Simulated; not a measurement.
# CH4LiMgN: results and run times by method

CH4LiMgN has 8 atoms, and is taken here as neutral and with spin multiplicity 1. A run at the CCSD(T)/def2-TZVPP level (169 basis functions) needed 49 s, on 2 threads of an Arm Neoverse V2.

Neighbour distances include: Mg–N 2.17 Å, Li–Mg 2.59 Å, C–N 1.27 Å, Mg–H 2.05 Å. Single points, computed with an electronic-structure code. Settings: def2-TZVPP (169 functions). Each run used 2 threads of an Arm Neoverse V2.

| Method | Energy (hartree) | Correlation energy (hartree) | HOMO–LUMO gap (eV) | Wall time | Notes |
| --- | --- | --- | --- | --- | --- |
| PBE-D4 | −302.57672 | – | – | 2.3 s |  |
| r²SCAN-D4 | −302.74916 | – | – | 4.0 s |  |
| B3LYP-D4 | −302.88403 | – | – | 2.2 s |  |
| PBE0-D4 | −302.60076 | – | 1.92 | 2.2 s |  |
| ωB97M-V | −302.76690 | – | – | 8.0 s |  |
| CCSD(T) | −302.36752 | −0.68837 | – | 49 s | 3 frozen orbitals |

At the same numerical settings on the same kind of machine, r²SCAN-D4 took about 1.8 times as long as PBE-D4, ωB97M-V about 3.5 times and CCSD(T) about 22 times.

The CCSD(T) run was launched with `dft run in.yaml --threads 2 --pin off --events-out ev --progress --plain --max-ram 4352MiB`.

Each time is the wall time of a single run on a shared host, where other jobs can slow it. The program was a development build of December 2026, and later builds may differ in speed. Unless noted, its times include a search for a lower state from other starts. Results belong to these settings; their convergence is not shown here.
